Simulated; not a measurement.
# CH8AlSbSi: results and run times by method

CH8AlSbSi has 12 atoms, and is taken here as neutral and with spin multiplicity 1. A run at the CCSD(T)/def2-TZVPP level (277 basis functions) finished in 3.1 min, on 4 threads of a virtual AMD Turin.

Neighbour distances include: Si–Sb 2.63 Å, Al–Sb 3.14 Å, Al–Si 2.41 Å, Si–C 1.88 Å. Single points, run with an electronic-structure code. Settings: core potential. Each run used 4 threads of a virtual AMD Turin.

| Method | Basis | Energy (hartree) | Correlation energy (hartree) | HOMO–LUMO gap (eV) | Dipole (D) | Wall time | Notes |
| --- | --- | --- | --- | --- | --- | --- | --- |
| BLYP-D4 | def2-TZVPP (277 functions) | −815.05026 | – | 3.45 | – | 3.5 s |  |
| revPBE-D4 | def2-TZVPP (277 functions) | −815.06887 | – | 3.52 | – | 3.3 s |  |
| B97M-V | def2-TZVPP (277 functions) | −814.99442 | – | 3.79 | – | 11 s |  |
| r²SCAN-D4 | def2-TZVPP (277 functions) | −815.13337 | – | 3.86 | 2.09 | 6.5 s | also forces |
| HSE06-D4 | def2-TZVPP (277 functions) | −814.82574 | – | 4.38 | – | 6.0 s |  |
| PBE0-D4 | def2-TZVPP (277 functions) | −814.84403 | – | 5.13 | – | 5.0 s |  |
| r²SCAN0-D4 | def2-TZVPP (277 functions) | −815.09183 | – | 5.36 | – | 7.0 s |  |
| B2PLYP | def2-TZVPP (277 functions) | −814.61852 | – | – | – | 7.0 s | 15 frozen orbitals |
| MP2 | def2-QZVPP (519 functions) | −813.69063 | −1.01950 | – | – | 29 s | 15 frozen orbitals |
| RPA@PBE | def2-TZVPP (277 functions) | −813.84877 | −1.25779 | – | – | 7.5 s | 15 frozen orbitals |
| CCSD(T) | def2-TZVPP (277 functions) | −813.48015 | −0.82851 | – | – | 3.1 min | 15 frozen orbitals |

With matching settings and hardware, B2PLYP/def2-TZVPP took about 2.0 times as long as BLYP-D4/def2-TZVPP, RPA@PBE/def2-TZVPP about 2.1 times and CCSD(T)/def2-TZVPP about 53 times. No ratio to BLYP-D4/def2-TZVPP is drawn for r²SCAN-D4/def2-TZVPP or MP2/def2-QZVPP, since the runs differ in settings.

Each time is the wall time of a single run on a host shared with other jobs, which makes it rough. The times of the program are those of a development build of December 2026. Unless noted, its times include a search for a lower state from other starts. Results belong to these settings; their convergence is not shown here.
